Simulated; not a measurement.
# How long does r²SCAN take for Ca8Ti8HO24?

The system is a supercell of composition Ca8Ti8HO24. A run at the r²SCAN level (41 atoms, 1×1×1 shifted k mesh) needed 27 s, on one NVIDIA H100 GPU and 2 threads of an AMD EPYC 7R13 (Zen 3). Every run below took under five minutes.

Starting cell: 41 atoms, edges of 7.683 Å, angles of 90°, 11.06 Å³ per atom. Relaxation of the atoms, run with an electronic-structure code. Further output: populations and fields on a grid. Settings: plane waves to 420 eV with PAW; a 1×1×1 shifted k mesh; spin-polarised; symmetry off. PBEsol took 96 s on one NVIDIA H100 GPU and 2 threads of an AMD EPYC 7R13 (Zen 3). Result: gap 0.14 eV, net moment 1.00 μB.

Cell: 41 atoms, edges of 7.683 Å, angles of 90°, 11.06 Å³ per atom. Its atoms' positions may differ from those above. Single point with forces, populations and analysis of states, run with an electronic-structure code. Settings: plane waves to 500 eV with PAW; a 1×1×1 shifted k mesh; spin-polarised; symmetry off. r²SCAN took 27 s on one NVIDIA H100 GPU and 2 threads of an AMD EPYC 7R13 (Zen 3). Result: gap 0.17 eV, largest force 0.684 eV/Å, net moment 1.00 μB.

The forces show that the atoms are well away from equilibrium.

The r²SCAN run was launched with `dft run in.yaml --threads 2 --pin off --max-ram 30400MiB --runs-dir r --events-out ev --progress --plain --backend cuda --devices 0, --max-vram 18GiB`.

Times are wall-clock times, each measured once on a host shared with other jobs, which makes it rough. Other jobs may have used the GPU too. The times of the program are those of a development build of December 2026. With spin, its times can include a search for a lower state. Gaps lie between the cell's highest filled and lowest empty level on the k mesh. The 1×1×1 mesh is coarse, and a denser one would cost more. Results belong to these settings; their convergence is not shown here.
